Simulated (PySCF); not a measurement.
# How long does PBE0 take for C5H12Si2?

C5H12Si2 (SMILES [SiH3]C=C[SiH2]C1CC1) has 19 atoms, and is taken here as neutral and with spin multiplicity 1. An NMR calculation at the PBE0/pcSseg-1 level (193 basis functions) needed 28 s in PySCF, on 1 thread of an Arm Neoverse V1.

Neighbour distances: Si–C 1.88 Å, C–C 1.33 to 1.50 Å, Si–H 1.46 to 1.47 Å, C–H 1.08 to 1.09 Å. NMR calculations, run with PySCF 2.14.0 (with in-house routines). Settings: pcSseg-1 (193 functions); density fitting. Each one ran with 1 thread of an Arm Neoverse V1.

| Method | Mean C shielding (ppm) | Mean H shielding (ppm) | HOMO–LUMO gap (eV) | Wall time | Notes |
| --- | --- | --- | --- | --- | --- |
| HCTH407 | 124.0 | 28.59 | 5.13 | 44 s |  |
| PBE0 | 125.1 | 28.61 | 7.18 | 28 s | also field gradients |

No ratio is drawn from the two times, since the runs differ in settings.

Each time is the wall time of a single run on a host shared with other jobs, which makes it rough. The results hold for the settings shown, and need not be converged.
